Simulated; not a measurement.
# SnSiHClF2 at 2 levels of theory: results, times and hardware

SnSiHClF2 (SMILES F[SiH]=[Sn]([F])[Cl]) has 6 atoms, and is taken here as neutral and with spin multiplicity 3, which need not be its ground state. A run at the r²SCAN-D4/def2-SVP level (95 basis functions) took 3.3 s, on 1 thread of an Intel Xeon 6975P-C (Granite Rapids). Every run below took under ten seconds.

Neighbour distances include: Sn–Cl 2.41 Å, Sn–Si 2.73 Å, Sn–F 2.11 Å, Si–F 1.64 Å. Single points, computed with an electronic-structure code. Settings: unrestricted. Each run used 1 thread of an Intel Xeon 6975P-C (Granite Rapids).
- r²SCAN-D4 (def2-SVP, 95 functions; no search from other starts; core potential): 3.3 s; energy −1163.88106 hartree
- HF (STO-3G, 56 functions): 6.3 s; energy −6900.13917 hartree

No ratio is drawn from the two times, since the runs differ in settings.

The r²SCAN-D4/def2-SVP run was launched with `dft run input.yaml --threads 1 --pin off --max-ram 2610MiB --events-out events.jsonl --progress --plain --runs-dir runs`.

Each time is the wall time of a single run on a shared host, where other jobs can slow it. The times of the program are those of a development build of December 2026. Unless noted, its times include a search for a lower state from other starts. The results hold for the settings shown, and need not be converged.
